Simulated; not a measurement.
# The cost of calculations on C2H10GeN2

C2H10GeN2 (SMILES CC[NH][GeH2][NH2]) has 15 atoms, and is taken here as neutral and with spin multiplicity 3, which need not be its ground state. A run at the RPA@PBE0/aug-cc-pVTZ level (473 basis functions) finished in 14 min, on 4 threads of an Intel Xeon at 2.5 GHz (Skylake/Cascade Lake).

Neighbour distances include: Ge–N 1.80 to 1.83 Å, C–N 1.45 Å, C–C 1.53 Å, Ge–H 1.50 to 1.51 Å. Single point, run with an electronic-structure code. Settings: aug-cc-pVTZ (473 functions); unrestricted. RPA@PBE0 (13 frozen orbitals) took 14 min on 4 threads of an Intel Xeon at 2.5 GHz (Skylake/Cascade Lake). Result: energy −2267.25876 hartree, correlation energy −1.52863 hartree.

Neighbour distances include: Ge–N 1.80 to 1.83 Å, C–N 1.45 Å, C–C 1.53 Å, Ge–H 1.50 to 1.51 Å. Single point, computed with an electronic-structure code. Settings: def2-SVP (138 functions); unrestricted; no search from other starts. r²SCAN-D4 took 7.2 s on 4 threads of an Arm Neoverse V1. Result: energy −2268.00823 hartree.

The RPA@PBE0/aug-cc-pVTZ run was launched with `dft run input.yaml --threads 4 --pin off --max-ram 10800MiB --backend cpu --events-out ev --progress --plain --runs-dir out`.

Times are wall-clock times, each measured once on a host shared with other jobs, which makes it rough. The times of the program are those of a development build of December 2026. Unless noted, its times include a search for a lower state from other starts. Results belong to these settings; their convergence is not shown here.
